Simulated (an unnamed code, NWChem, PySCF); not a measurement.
# C4H8S: results and run times by method

C4H8S (SMILES C=CSCC) has 13 atoms, and is taken here as neutral and with spin multiplicity 1. A run at the CCSD(T)/def2-TZVPP level (278 basis functions) took 18 s in the unnamed code, on one NVIDIA H100 GPU and 2 threads of an AMD EPYC 7R13 (Zen 3).

Neighbour distances: C–S 1.74 to 1.80 Å, C–C 1.33 to 1.52 Å, C–H 1.08 to 1.09 Å. Single points, computed with the unnamed code. Hardware for each run: one NVIDIA H100 GPU and 2 threads of an AMD EPYC 7R13 (Zen 3).

| Method | Basis | Energy (hartree) | Correlation energy (hartree) | HOMO–LUMO gap (eV) | Dipole (D) | Wall time | Notes |
| --- | --- | --- | --- | --- | --- | --- | --- |
| PBE-D4 | def2-TZVPP (278 functions) | −555.09886 | – | 4.32 | 1.17 | 12 s | also forces |
| r²SCAN-D4 | def2-TZVPP (278 functions) | −555.35660 | – | 4.73 | 1.25 | 9.1 s | also forces |
| B3LYP-D4 | def2-TZVPP (278 functions) | −555.52369 | – | 5.90 | 1.18 | 8.6 s | also forces |
| PBE0-D4 | def2-TZVPP (278 functions) | −555.15393 | – | 6.33 | – | 6.5 s |  |
| ωB97X-V | def2-TZVPP (278 functions) | −555.37406 | – | 10.71 | – | 12 s |  |
| B2PLYP | def2-TZVPP (278 functions) | −555.20177 | – | – | – | 8.0 s | 9 frozen orbitals |
| MP2 | def2-QZVPP (538 functions) | −554.63915 | −0.91659 | – | – | 14 s | 9 frozen orbitals |
| CCSD(T) | def2-TZVPP (278 functions) | −554.65634 | −0.95237 | – | – | 18 s | 9 frozen orbitals |

No ratio to PBE-D4/def2-TZVPP is drawn for the higher levels, because of different settings or a GPU on a shared host. A busy host probably lengthened these runs.

Another geometry was used too. Neighbour distances: C–S 1.74 to 1.81 Å, C–C 1.33 to 1.52 Å, C–H 1.08 to 1.09 Å. Single points, run with the unnamed code. Settings: def2-TZVPP (278 functions). Hardware for each run: 4 threads of an AMD EPYC 7R13 (Zen 3).

| Method | Energy (hartree) | Correlation energy (hartree) | HOMO–LUMO gap (eV) | Wall time | Notes |
| --- | --- | --- | --- | --- | --- |
| BLYP-D4 | −555.41068 | – | 4.09 | 2.5 s |  |
| RPA@PBE | −555.08986 | −1.43791 | – | 6.5 s | 9 frozen orbitals |

At the same numerical settings on the same kind of machine, RPA@PBE took about 2.6 times as long as BLYP-D4.

Neighbour distances: C–S 1.74 to 1.80 Å, C–C 1.33 to 1.52 Å, C–H 1.08 to 1.09 Å. NMR calculations, computed with PySCF 2.14.0 (with in-house routines). Settings: pcSseg-2 (299 functions); density fitting. Each run used 1 thread of an Intel Xeon 6975P-C (Granite Rapids).

| Method | Mean C shielding (ppm) | Mean H shielding (ppm) | HOMO–LUMO gap (eV) |
| --- | --- | --- | --- |
| KT3 | 113.3 | 28.36 | 4.39 |
| ωB97X-D | 110.3 | 28.35 | 9.83 |

With matching settings and hardware, ωB97X-D took about as long as KT3.

Neighbour distances: C–S 1.74 to 1.81 Å, C–C 1.33 to 1.52 Å, C–H 1.08 to 1.09 Å. Single points, run with NWChem 7.3.0. Hardware for each run: 1 thread of an Intel Xeon Platinum 8259CL (Cascade Lake).

| Method | Basis | Energy (hartree) | Correlation energy (hartree) | HOMO–LUMO gap (eV) | Dipole (D) | Notes |
| --- | --- | --- | --- | --- | --- | --- |
| BLYP | 3-21G (65 functions) | −552.45684 | – | 4.55 | 1.73 | also forces |
| HF | 3-21G (65 functions) | −550.79024 | – | 13.16 | 1.84 | also forces |
| B3LYP | 6-31G* (95 functions) | −555.40534 | – | 6.06 | 1.69 | Cartesian functions; also forces |
| CCSD(T) | STO-3G (37 functions) | −547.74290 | −0.32439 | – | – | 9 frozen orbitals |

No ratio to BLYP/3-21G is drawn for B3LYP/6-31G* or CCSD(T)/STO-3G, since the runs differ in settings.

The CCSD(T)/def2-TZVPP run was launched with `dft run in.yaml --threads 2 --pin off --events-out ev --progress --plain --max-ram 32768MiB --backend cuda --devices 0, --max-vram 18GiB`.

Each time is the wall time of a single run on a host shared with other jobs, which makes it rough. Other jobs may have used the GPU too. The times of the unnamed code are those of a development build of December 2026. Unless noted, its times include a search for a lower state from other starts. Results belong to these settings; their convergence is not shown here.
